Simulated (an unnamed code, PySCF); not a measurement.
# What PW91 and PBE0 cost for C2H10AsB

C2H10AsB has 14 atoms, and is taken here as neutral and with spin multiplicity 1. A TDDFT calculation at the PBE0/def2-SVPD level (178 basis functions) needed 17 s in PySCF, on 1 thread of an Intel Xeon Platinum 8488C (Sapphire Rapids).

Neighbour distances: B–C 1.57 Å, As–H 1.49 to 1.50 Å, C–H 1.09 Å, B–H 1.17 Å. No bond of normal length joins C2H7B and AsH3, which come within 2.93 Å. TDDFT calculations with polarisability, computed with PySCF 2.14.0 (with in-house routines). Settings: density fitting. Each run used 1 thread of an Intel Xeon Platinum 8488C (Sapphire Rapids).
- PW91 (aug-pcSseg-1, 218 functions; 6 singlets; Tamm–Dancoff; also fields on a grid): 32 s; lowest singlet excitation 5.11 eV, HOMO–LUMO gap 5.09 eV
- PBE0 (def2-SVPD, 178 functions; 6 singlets and 2 triplets): 17 s; lowest singlet excitation 6.09 eV, HOMO–LUMO gap 7.23 eV

No ratio is drawn from the two times, since the runs differ in settings.

Another geometry was used too. Neighbour distances: B–C 1.57 Å, As–H 1.49 to 1.50 Å, C–H 1.09 Å, B–H 1.17 Å. No bond of normal length joins C2H7B and AsH3, which come within 2.96 Å. Single point, run with the unnamed code. Settings: def2-SVP (124 functions); no search from other starts. r²SCAN-D4 result: energy −2342.49286 hartree, HOMO–LUMO gap 5.82 eV.

The r²SCAN-D4/def2-SVP run was launched with `dft run input.yaml --threads 2 --pin off --max-ram 5220MiB --events-out events.jsonl --progress --plain --runs-dir runs`.

Each time is the wall time of a single run on a shared host, where other jobs can slow it. The unnamed code was a development build of December 2026. The results hold for the settings shown, and need not be converged.
